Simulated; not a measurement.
# What HF and r²SCAN cost for PH2SeS

PH2SeS has 5 atoms, and is taken here as neutral and with spin multiplicity 2. A run at the r²SCAN-D4/def2-SVP level (78 basis functions) took 2.9 s, on 1 thread of an Intel Xeon 6975P-C (Granite Rapids).

Neighbour distances: P–Se 2.11 Å, P–S 1.96 Å. No bond of normal length joins PSeS, H and H, which come within 0.79 Å. Single points, run with an electronic-structure code. Settings: unrestricted. Hardware for each run: 1 thread of an Intel Xeon 6975P-C (Granite Rapids).

| Method | Basis | Energy (hartree) | Wall time | Notes |
| --- | --- | --- | --- | --- |
| r²SCAN-D4 | def2-SVP (78 functions) | −3141.69273 | 2.9 s | no search from other starts |
| HF | STO-3G (38 functions) | −3104.73396 | 4.2 s |  |

No cost ratio is given, since the runs differ in settings. ⟨S²⟩ of the unrestricted determinant reaches 1.31, against 0.75 for a pure spin state.

The r²SCAN-D4/def2-SVP run was launched with `dft run input.yaml --threads 1 --pin off --max-ram 2610MiB --events-out events.jsonl --progress --plain --runs-dir runs`.

Each time is the wall time of a single run on a shared host, where other jobs can slow it. The program was a development build of December 2026, and later builds may differ in speed. Unless noted, its times include a search for a lower state from other starts. Results belong to these settings; their convergence is not shown here.
